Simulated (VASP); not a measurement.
# MgBF2 at 2 levels of theory: results, times and hardware

The system is a crystal of composition MgBF2. A run at the r²SCAN level (4 atoms, 14×14×6 k mesh) finished in 15 min in VASP, with 1 MPI rank on an AMD EPYC (Zen 5).

Cell: 4 atoms, space group Cm, edges of 3.076, 3.076 and 6.940 Å, angles of 90.9°, 90.9° and 60°, 14.22 Å³ per atom. Single points with forces and stress, computed with VASP 6.6.1. Settings: a 14×14×6 k mesh; no spin polarisation.
- PBE (plane waves to 600 eV with PAW (B, F, Mg)): 5.9 min with 1 MPI rank on an Intel Xeon; no gap, pressure −0.2 GPa, largest force 0.290 eV/Å
- r²SCAN (plane waves to 660 eV with PAW (B, F, Mg); also fields on a grid): 15 min with 1 MPI rank on an AMD EPYC (Zen 5); no gap, pressure −2.6 GPa, largest force 0.300 eV/Å

No cost ratio is given, since the runs differ in hardware and settings. The time of r²SCAN includes a first step with PBE, which took 3.2 min.

Each step of the r²SCAN run was launched with `mpirun -np 1 vasp_std > vasp.out`.

Times are wall-clock times, each measured once on a host shared with other jobs, which makes it rough. Results belong to these settings; their convergence is not shown here.
